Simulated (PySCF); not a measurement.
C6H10N2O2Si: results and run times by method

C6H10N2O2Si (SMILES CC[Si](CC)(N=C=O)N=C=O) has 21 atoms, and is taken here as neutral and with spin multiplicity 1. An NMR calculation at the PBE0/pcSseg-1 level (244 basis functions) needed 32 s in PySCF, on 2 threads of an Intel Xeon 6975P-C (Granite Rapids). Every run below took under a minute.

Neighbour distances include: Si–N 1.73 Å, Si–C 1.86 Å, C–O 1.17 Å, C–N 1.20 Å. NMR calculations, computed with PySCF 2.14.0 (with in-house routines). Settings: pcSseg-1 (244 functions); density fitting. Each run used 2 threads of an Intel Xeon 6975P-C (Granite Rapids).

Method  Mean C shielding (ppm)  Mean H shielding (ppm)  HOMO–LUMO gap (eV)  Wall time  Notes
KT2     136.9                   30.27                   6.30                32 s
PBE0    136.0                   30.40                   8.59                32 s       also field gradients and fields on a grid

No ratio is drawn from the two times, since the runs differ in settings.

Each time is the wall time of a single run on a host shared with other jobs, which makes it rough. Results belong to these settings; their convergence is not shown here.
